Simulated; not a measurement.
# How long does CCSD(T) take for C3HF3?

C3HF3 (SMILES FC1=CC1(F)F) has 7 atoms, and is taken here as neutral and with spin multiplicity 1. A run at the CCSD(T)/def2-SVP level (89 basis functions) took 31 s, on 1 thread of an AMD EPYC (Zen 3). Every run below took under a minute.

Neighbour distances: C–F 1.32 to 1.36 Å, C–C 1.31 to 1.48 Å, C–H 1.08 Å. Single points, run with an electronic-structure code. Each run used 1 thread of an AMD EPYC (Zen 3).
- MP2 (def2-TZVPP, 200 functions; 6 frozen orbitals): 16 s; energy −413.76206 hartree, correlation energy −1.20056 hartree
- CCSD(T) (def2-SVP, 89 functions; 6 frozen orbitals): 31 s; energy −413.03102 hartree, correlation energy −0.97661 hartree

No ratio is drawn from the two times, since the runs differ in settings.

Another geometry was used too. Neighbour distances: C–F 1.31 to 1.35 Å, C–C 1.31 to 1.49 Å, C–H 1.06 Å. Single point, computed with an electronic-structure code. Settings: def2-SVP (89 functions); no search from other starts. r²SCAN-D4 took 5.7 s on 1 thread of an AMD EPYC (Zen 3). Result: energy −413.83068 hartree.

The CCSD(T)/def2-SVP run was launched with `dft run input.yaml --threads 1 --pin off --max-ram 2610MiB --events-out events.jsonl --progress --plain --runs-dir runs`.

Times are wall-clock times, each measured once on a shared host, where other jobs can slow it. The program was a development build of December 2026, and later builds may differ in speed. Unless noted, its times include a search for a lower state from other starts. The results hold for the settings shown, and need not be converged.
